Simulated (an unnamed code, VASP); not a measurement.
The cost of calculations on Li3Bi

The system is a crystal of composition Li3Bi. A run at the G₀W₀@PBE level (4 atoms, 4×4×4 k mesh) finished in 4.8 min in the unnamed code, on 2 threads of an Arm Neoverse V1.

Cell: 4 atoms, space group Fm-3m, edges of 4.739 Å, angles of 60°, 18.81 Å³ per atom. Single points, computed with the unnamed code. Settings: a 4×4×4 k mesh; no spin polarisation.

Method       Basis        Gap (eV)  Pressure (GPa)  Wall time  Hardware                                            Notes
PBE          PAW, 420 eV  0.36      0.3             0.42 s     4 threads, Arm Neoverse V1                          also forces and stress
r²SCAN       PAW, 500 eV  0.76      0.0             2.1 s      4 threads, Arm Neoverse N1                          also forces and stress
HF           PAW, 420 eV  5.34      2.2             46 s       2 threads, Arm Neoverse V1                          also forces, stress and bands on a path
HSE06        PAW, 420 eV  0.82      −0.4            8.3 s      4 threads, Arm Neoverse V1                          also forces and stress
PBE0         PAW, 420 eV  1.43      −0.4            42 s       2 threads, Arm Neoverse V1                          also forces, stress and bands on a path
G₀W₀@LDA     PAW, 420 eV  0.85      –               56 s       2 threads, Arm Neoverse V2                          283 empty bands; screening to 140 eV; contour deformation
G₀W₀@PBE     PAW, 420 eV  0.90      –               4.8 min    2 threads, Arm Neoverse V1                          557 empty bands; screening to 220 eV; contour deformation
G₀W₀@r²SCAN  PAW, 500 eV  1.12      –               23 s       1 × NVIDIA H100 + 2 threads, AMD EPYC 7R13 (Zen 3)  1024 empty bands; screening to 300 eV; contour deformation

On like hardware and at like settings, PBE0 took about as long as HF. No ratio to HF is drawn for the other higher levels, since the runs differ in hardware or settings. From PBE to HSE06 the gap goes from 0.36 to 0.82 eV. The 0.85 eV of G₀W₀@LDA is a quasiparticle gap; its starting point has 0.41 eV.

The cell is the same as above. Single points, computed with VASP 6.6.1. Settings: a 4×4×4 k mesh; no spin polarisation.

Method       Basis                         Gap (eV)  Pressure (GPa)  Notes
PBE          PAW (Bi_d, Li_sv), 750 eV     0.37      0.2
r²SCAN       PAW (Bi_d, Li_sv), 520 eV     0.83      –               also fields on a grid
HF           PAW (Bi_d, Li_sv), 650 eV     5.39      1.7
PBE0         PAW (Bi_d, Li_sv), 650 eV     1.47      −0.6
G₀W₀@r²SCAN  PAW (Bi_d_GW, Li_GW), 500 eV  0.97      –               132 bands; screening to 80 eV; PRECFOCK = Fast

The 0.97 eV of G₀W₀@r²SCAN is a quasiparticle gap; its starting point has 0.76 eV.

The starting cell is the same as above. Relaxation of cell and atoms, computed with VASP 6.6.1. Settings: plane waves to 750 eV with PAW (Bi_d, Li_sv); a 4×4×4 k mesh; no spin polarisation. HSE06 result: relaxed volume 18.50 Å³/atom, gap 0.82 eV.

Starting cell: 4 atoms, space group Fm-3m, edges of 4.754 Å, angles of 60°, 18.99 Å³ per atom. Relaxations of cell and atoms, computed with the unnamed code. Settings: a 6×6×6 k mesh; no spin polarisation. Each one ran with 2 threads of an AMD EPYC 7R13 (Zen 3).

Method  Basis        Relaxed volume (Å³/atom)  Gap (eV)  Wall time  Notes
LDA     PAW, 420 eV  17.46                     0.46      3.1 s
r²SCAN  PAW, 500 eV  18.81                     0.77      6.6 s      also fields on a grid

No cost ratio is given, since the runs differ in settings.

The G₀W₀@PBE run was launched with:
    dft run input.yaml --threads 2 --pin off --max-ram 2211MiB --backend cpu --events-out ev --progress --plain --runs-dir out

Each time is the wall time of a single run on a host shared with other jobs, which makes it rough. Other jobs may have used the GPU too. The times of the unnamed code are those of a development build of December 2026. Gaps are read on the k mesh, which can miss the band edges. Results belong to these settings; their convergence is not shown here.
